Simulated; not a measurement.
# Timings for C2H3Se: PBE, CCSD(T) and more

C2H3Se has 6 atoms, and is taken here with a charge of +1 and with spin multiplicity 1. A run at the CCSD(T)/def2-TZVPP level (152 basis functions) finished in 14 s, on 2 threads of an Arm Neoverse V2. Every run below took under a minute.

Neighbour distances: C–Se 1.70 Å, C–C 1.27 Å, Se–H 1.50 Å. Single points, computed with an electronic-structure code. Settings: def2-TZVPP (152 functions). Each run used 2 threads of an Arm Neoverse V2.
- PBE-D4: 1.6 s; energy −2478.53903 hartree
- r²SCAN-D4: 3.6 s; energy −2478.93370 hartree
- B3LYP-D4: 1.9 s; energy −2479.03448 hartree
- PBE0-D4: 2.0 s; energy −2478.60994 hartree, HOMO–LUMO gap 5.17 eV
- ωB97M-V: 6.5 s; energy −2478.81346 hartree
- CCSD(T) (11 frozen orbitals): 14 s; energy −2477.38680 hartree, correlation energy −0.62322 hartree

At the same numerical settings on the same kind of machine, r²SCAN-D4 took about 2.2 times as long as PBE-D4, ωB97M-V about 4.1 times and CCSD(T) about 8.4 times.

The CCSD(T) run was launched with `dft run in.yaml --threads 2 --pin off --events-out ev --progress --plain --max-ram 4352MiB`.

Times are wall-clock times, each measured once on a shared host, where other jobs can slow it. The times of the program are those of a development build of December 2026. Unless noted, its times include a search for a lower state from other starts. The results hold for the settings shown, and need not be converged.
